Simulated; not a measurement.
The cost of calculations on LaSi53

The system is a supercell of composition LaSi53 with a charge of +2 per cell. A run at the HSE06 level (54 atoms, 1×1×1 shifted k mesh) finished in 43 s, on one NVIDIA H100 GPU and 2 threads of an AMD EPYC 7R13 (Zen 3), building on an earlier run.

Cell: 54 atoms, edges of 11.603 Å, angles of 60°, 20.46 Å³ per atom. Single points with forces, computed with an electronic-structure code. Settings: spin-polarised; total moment held. Each one ran with one NVIDIA H100 GPU and 2 threads of an AMD EPYC 7R13 (Zen 3).

Method  Basis                         k mesh         Gap (eV)  Largest force (eV/Å)  Net moment (μB)  Wall time  Notes
r²SCAN  PAW (an earlier set), 500 eV  2×2×2 shifted  0.05      0.189                 1.00             14 s
HSE06   PAW (an earlier set), 420 eV  1×1×1 shifted  –         0.805                 –                43 s       started from an earlier run; also populations, field gradients and analysis of states

No ratio is drawn from the two times, since the runs differ in settings. At one k point in this cell, the results of HSE06 may be off.

Each time is the wall time of a single run on a host shared with other jobs, which makes it rough. Other jobs may have used the GPU too. The times of the program are those of a development build of December 2026. With spin, its times can include a search for a lower state. Gaps lie between the cell's highest filled and lowest empty level on the k mesh. Results belong to these settings; their convergence is not shown here.
